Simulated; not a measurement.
# Timings for C3H3ClN2: LDA, CCSD(T) and more

C3H3ClN2 (SMILES C=C=NC(=N)Cl) has 9 atoms, and is taken here as neutral and with spin multiplicity 1. A run at the CCSD(T)/def2-TZVPP level (239 basis functions) finished in 94 s, on 4 threads of an AMD EPYC 7B13 (Zen 3). Every run below took under five minutes.

Neighbour distances include: C–Cl 1.75 Å, C–N 1.22 to 1.39 Å, C–C 1.30 Å, N–H 1.02 Å. Single points, run with an electronic-structure code. Each run used 4 threads of an AMD EPYC 7B13 (Zen 3).

| Method | Basis | Energy (hartree) | Correlation energy (hartree) | HOMO–LUMO gap (eV) | Dipole (D) | Wall time | Notes |
| --- | --- | --- | --- | --- | --- | --- | --- |
| LDA | def2-TZVPP (239 functions) | −682.44159 | – | 4.03 | – | 0.95 s |  |
| BLYP-D4 | def2-TZVPP (239 functions) | −685.81816 | – | 4.07 | – | 1.5 s |  |
| B97M-V | def2-TZVPP (239 functions) | −685.73197 | – | 4.70 | – | 5.0 s |  |
| r²SCAN-D4 | def2-TZVPP (239 functions) | −685.70978 | – | 4.51 | 1.34 | 3.2 s | also forces |
| HSE06-D4 | def2-TZVPP (239 functions) | −685.43273 | – | 5.51 | – | 2.3 s |  |
| PBE0-D4 | def2-TZVPP (239 functions) | −685.45228 | – | 6.30 | – | 2.2 s |  |
| r²SCAN0-D4 | def2-TZVPP (239 functions) | −685.66791 | – | 6.57 | – | 3.3 s |  |
| PBE-QIDH | def2-TZVPP (239 functions) | −685.31660 | – | – | – | 4.1 s | 10 frozen orbitals |
| MP2 | def2-QZVPP (445 functions) | −684.91885 | −1.12122 | – | – | 14 s | 10 frozen orbitals |
| RPA@PBE | def2-TZVPP (239 functions) | −685.35511 | −1.64858 | – | – | 3.7 s | 10 frozen orbitals |
| CCSD(T) | def2-TZVPP (239 functions) | −684.90320 | −1.12778 | – | – | 94 s | 10 frozen orbitals |

At the same numerical settings on the same kind of machine, PBE-QIDH/def2-TZVPP took about 2.7 times as long as BLYP-D4/def2-TZVPP, RPA@PBE/def2-TZVPP about 2.4 times and CCSD(T)/def2-TZVPP about 63 times. No ratio to BLYP-D4/def2-TZVPP is drawn for r²SCAN-D4/def2-TZVPP or MP2/def2-QZVPP, since the runs differ in settings.

Neighbour distances at the start include: C–Cl 1.79 Å, C–N 1.23 to 1.39 Å, C–C 1.32 Å, N–H 1.03 Å. Geometry optimisations, run with an electronic-structure code.

| Method | Basis | Energy (hartree) | Dipole (D) | Wall time | Hardware |
| --- | --- | --- | --- | --- | --- |
| r²SCAN-D4 | def2-SVP (103 functions) | −685.29220 | 1.29 | 1.8 min | 1 thread, Arm Neoverse V2 |
| PBE0-D4 | def2-TZVP (210 functions) | −685.45065 | 1.36 | 55 s | 4 threads, AMD EPYC 7B13 (Zen 3) |

No ratio is drawn from the two times, since the runs differ in hardware and settings.

The CCSD(T)/def2-TZVPP run was launched with `dft run in.yaml --threads 4 --pin off --events-out ev --progress --plain --max-ram 10444MiB`.

Each time is the wall time of a single run on a shared host, where other jobs can slow it. The times of the program are those of a development build of December 2026. Unless noted, its times include a search for a lower state from other starts. The results hold for the settings shown, and need not be converged.
